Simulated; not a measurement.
# The cost of calculations on C2H5NS

C2H5NS (SMILES NCC=S) has 9 atoms, and is taken here as neutral and with spin multiplicity 1. A geometry optimisation at the PBE0-D4/def2-mTZVP level (94 basis functions) took 56 s, on 2 threads of an Arm Neoverse N1. Every run below took under five minutes.

Neighbour distances at the start include: C–S 1.61 Å, C–N 1.45 Å, C–C 1.49 Å, N–H 1.01 Å. Geometry optimisations, computed with an electronic-structure code.
- B3LYP-D4 (def2-SVP, 85 functions): 69 s on 1 thread of an Intel Xeon at 2.5 GHz (Skylake/Cascade Lake); energy −531.93168 hartree, dipole 2.60 D
- PBE0-D4 (def2-mTZVP, 94 functions; unrestricted): 56 s on 2 threads of an Arm Neoverse N1; energy −531.87703 hartree, dipole 2.85 D

No ratio is drawn from the two times, since the runs differ in hardware and settings.

The PBE0-D4/def2-mTZVP run was launched with `dft run input.yaml --threads 2 --pin off --max-ram 3072MiB --backend cpu --events-out ev --progress --plain --runs-dir out`.

Each time is the wall time of a single run on a host shared with other jobs, which makes it rough. The times of the program are those of a development build of December 2026. Unless noted, its times include a search for a lower state from other starts. The results hold for the settings shown, and need not be converged.
